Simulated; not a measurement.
# C7H12: results and run times by method

C7H12 (SMILES CC#CCCCC) has 19 atoms, and is taken here as neutral and with spin multiplicity 1. A run at the CCSD(T)/def2-TZVPP level (385 basis functions) needed 10 s, on one NVIDIA H100 GPU and 2 threads of an AMD EPYC 7R13 (Zen 3). Every run below took under a minute.

Neighbour distances: C–C 1.20 to 1.53 Å, C–H 1.09 to 1.10 Å. Single points, run with an electronic-structure code. Each run used one NVIDIA H100 GPU and 2 threads of an AMD EPYC 7R13 (Zen 3).

| Method | Basis | Energy (hartree) | Correlation energy (hartree) | HOMO–LUMO gap (eV) | Dipole (D) | Wall time | Notes |
| --- | --- | --- | --- | --- | --- | --- | --- |
| BLYP-D4 | def2-TZVPP (385 functions) | −273.89404 | – | 6.00 | – | 4.1 s |  |
| revPBE-D4 | def2-TZVPP (385 functions) | −273.97585 | – | 6.13 | – | 3.3 s |  |
| B97M-V | def2-TZVPP (385 functions) | −274.02710 | – | 6.53 | – | 4.1 s |  |
| r²SCAN-D4 | def2-TZVPP (385 functions) | −273.84396 | – | 6.79 | 0.17 | 4.0 s | also forces |
| HSE06-D4 | def2-TZVPP (385 functions) | −273.66672 | – | 7.38 | – | 5.5 s |  |
| PBE0-D4 | def2-TZVPP (385 functions) | −273.68483 | – | 8.15 | – | 3.5 s |  |
| r²SCANh-D4 | def2-TZVPP (385 functions) | −273.83460 | – | 7.55 | – | 6.5 s |  |
| B2PLYP | def2-TZVPP (385 functions) | −273.75629 | – | – | – | 4.9 s | 7 frozen orbitals |
| MP2 | def2-QZVPP (759 functions) | −273.37586 | −1.24859 | – | – | 6.0 s | 7 frozen orbitals |
| RPA@PBE | def2-TZVPP (385 functions) | −274.00439 | −1.95207 | – | – | 9.5 s | 7 frozen orbitals |
| CCSD(T) | def2-TZVPP (385 functions) | −273.40507 | −1.29005 | – | – | 10 s | 7 frozen orbitals |

No ratio to BLYP-D4/def2-TZVPP is drawn for the higher levels, because of different settings or a GPU on a shared host.

The CCSD(T)/def2-TZVPP run was launched with `dft run in.yaml --threads 2 --pin off --events-out ev --progress --plain --max-ram 32768MiB --backend cuda --devices 0, --max-vram 18GiB`.

Times are wall-clock times, each measured once on a shared host, where other jobs can slow it. Other jobs may have used the GPU too. The times of the program are those of a development build of December 2026. Unless noted, its times include a search for a lower state from other starts. The results hold for the settings shown, and need not be converged.
